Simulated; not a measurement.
The cost of calculations on C12H18Si2

C12H18Si2 (SMILES C[Si]1(C)C=CC=C1C1=CC=C[Si]1(C)C) has 32 atoms, and is taken here as neutral and with spin multiplicity 3, which need not be its ground state. A run at the PBE0-D4/def2-SVP level (294 basis functions) finished in 28 s, on 4 threads of an Arm Neoverse V1. Every run below took under a minute.

Neighbour distances: Si–C 1.88 to 1.91 Å, C–C 1.37 to 1.47 Å, C–H 1.10 to 1.11 Å. Single points, run with an electronic-structure code. Settings: def2-SVP (294 functions); unrestricted; no search from other starts. Hardware for each run: 4 threads of an Arm Neoverse V1.

Method   Energy (hartree)  Wall time  Notes
PBE-D4   −1045.62703       13 s       started from an earlier run
PBE0-D4  −1045.74929       28 s

No ratio is drawn from the two times, since the runs differ in settings.

The PBE0-D4 run was launched with:
    dft run in.yaml --threads 4 --pin off --events-out ev --progress --plain --max-ram 6963MiB

Times are wall-clock times, each measured once on a shared host, where other jobs can slow it. The program was a development build of December 2026, and later builds may differ in speed. Results belong to these settings; their convergence is not shown here.
